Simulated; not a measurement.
# C8H6Si: results and run times by method

C8H6Si (SMILES C#C[Si]1(C#C)C=CC=C1) has 15 atoms, and is taken here as neutral and with spin multiplicity 1. A run at the CCSD(T)/def2-SVP level (160 basis functions) took 2.3 min, on 2 threads of an Intel Xeon at 2.5 GHz (Skylake/Cascade Lake). Every run below took under five minutes.

Neighbour distances: Si–C 1.83 to 1.87 Å, C–C 1.22 to 1.48 Å, C–H 1.08 to 1.10 Å. Single points, computed with an electronic-structure code. Each run used 2 threads of an Intel Xeon at 2.5 GHz (Skylake/Cascade Lake).

| Method | Basis | Energy (hartree) | Correlation energy (hartree) | HOMO–LUMO gap (eV) | Dipole (D) | Wall time | Notes |
| --- | --- | --- | --- | --- | --- | --- | --- |
| PBE0 | def2-SVPD (232 functions) | −596.99582 | – | 5.06 | 0.35 | 28 s | also forces |
| MP2 | def2-TZVPP (374 functions) | −596.69122 | −1.33135 | – | – | 60 s | 13 frozen orbitals |
| CCSD(T) | def2-SVP (160 functions) | −596.12017 | −1.20820 | – | – | 2.3 min | 13 frozen orbitals |

No ratio to PBE0/def2-SVPD is drawn for MP2/def2-TZVPP or CCSD(T)/def2-SVP, since the runs differ in settings.

Another geometry was used too. Neighbour distances: Si–C 1.85 to 1.89 Å, C–C 1.20 to 1.46 Å, C–H 1.05 to 1.08 Å. Single point, computed with an electronic-structure code. Settings: def2-SVP (160 functions); no search from other starts. r²SCAN-D4 took 6.3 s on 2 threads of an Intel Xeon at 2.5 GHz (Skylake/Cascade Lake). Result: energy −597.26275 hartree, HOMO–LUMO gap 3.44 eV.

The CCSD(T)/def2-SVP run was launched with `dft run input.yaml --threads 2 --pin off --max-ram 5220MiB --events-out events.jsonl --progress --plain --runs-dir runs`.

Times are wall-clock times, each measured once on a host shared with other jobs, which makes it rough. The program was a development build of December 2026, and later builds may differ in speed. Unless noted, its times include a search for a lower state from other starts. The results hold for the settings shown, and need not be converged.
